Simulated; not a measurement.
# C3H5FMg: results and run times by method

C3H5FMg has 10 atoms, and is taken here as neutral and with spin multiplicity 1. A run at the r²SCAN-D4/def2-SVP level (99 basis functions) finished in 2.0 s, on 2 threads of an Arm Neoverse V1.

Neighbour distances include: Mg–F 1.71 Å, Mg–C 2.39 to 2.58 Å, C–C 1.29 to 1.30 Å, Mg–H 1.54 Å. Single points, run with an electronic-structure code. Each one ran with 2 threads of an Arm Neoverse V1.

| Method | Basis | Energy (hartree) | Wall time | Notes |
| --- | --- | --- | --- | --- |
| r²SCAN-D4 | def2-SVP (99 functions) | −416.83590 | 2.0 s | no search from other starts |
| HF | STO-3G (34 functions) | −410.14730 | 0.14 s |  |

No cost ratio is given, since the runs differ in settings.

The r²SCAN-D4/def2-SVP run was launched with `dft run input.yaml --threads 2 --pin off --max-ram 4350MiB --events-out events.jsonl --progress --plain --runs-dir runs`.

Times are wall-clock times, each measured once on a shared host, where other jobs can slow it. The program was a development build of December 2026, and later builds may differ in speed. Unless noted, its times include a search for a lower state from other starts. Results belong to these settings; their convergence is not shown here.
